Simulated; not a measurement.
C12H16Zr: results and run times by method

C12H16Zr has 29 atoms, and is taken here with a charge of +1 and with spin multiplicity 2. A run at the PBE0-D4/def2-SVP level (279 basis functions) needed 2.5 min, on 4 threads of an Arm Neoverse V2.

Neighbour distances: Zr–C 2.27 to 2.56 Å, C–C 1.42 to 1.43 Å, C–H 1.09 to 1.11 Å. Single points, run with an electronic-structure code. Settings: def2-SVP (279 functions); unrestricted; no search from other starts; core potential. Hardware for each run: 4 threads of an Arm Neoverse V2.

Method      Energy (hartree)  Wall time  Notes
PBE-D4      −512.79836        26 s       started from an earlier run
PBE0-D4     −512.82764        2.5 min
r²SCANh-D4  −513.09362        3.6 min    started from an earlier run

No ratio to PBE-D4 is drawn for PBE0-D4 or r²SCANh-D4, because of different settings or a start from an earlier run.

The PBE0-D4 run was launched with:
    dft run in.yaml --threads 4 --pin off --events-out ev --progress --plain --max-ram 6963MiB

Times are wall-clock times, each measured once on a shared host, where other jobs can slow it. The program was a development build of December 2026, and later builds may differ in speed. Results belong to these settings; their convergence is not shown here.
